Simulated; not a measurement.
Hf32PO62: results and run times by method

The system is a supercell of composition Hf32PO62. A run at the HSE06 level (95 atoms, 1×1×1 shifted k mesh) took 1.7 min, on one NVIDIA GB200 GPU and 8 threads of an Arm Neoverse V2. Every run below took under five minutes.

Cell: 95 atoms, edges of 10.192, 10.353 and 10.541 Å, angles of 90°, 99.6° and 90°, 11.54 Å³ per atom. Single points with forces, populations and analysis of states, computed with an electronic-structure code. Settings: a 1×1×1 shifted k mesh; spin-polarised; symmetry off. Each run used one NVIDIA GB200 GPU and 8 threads of an Arm Neoverse V2.

Method  Basis        Gap (eV)  Largest force (eV/Å)  Net moment (μB)  Wall time
r²SCAN  PAW, 500 eV  1.09      0.281                 1.00             9.6 s
HSE06   PAW, 420 eV  1.56      0.205                 1.00             1.7 min

No cost ratio is given, since the runs differ in settings.

The HSE06 run was launched with:
    dft run in.yaml --threads 8 --pin off --max-ram 118750MiB --runs-dir r --events-out ev --progress --plain --backend cuda --devices 0, --max-vram 170GiB

Times are wall-clock times, each measured once on a shared host, where other jobs can slow it. Other jobs may have used the GPU too. The times of the program are those of a development build of December 2026. With spin, its times can include a search for a lower state. Gaps lie between the cell's highest filled and lowest empty level on the k mesh. Results belong to these settings; their convergence is not shown here.
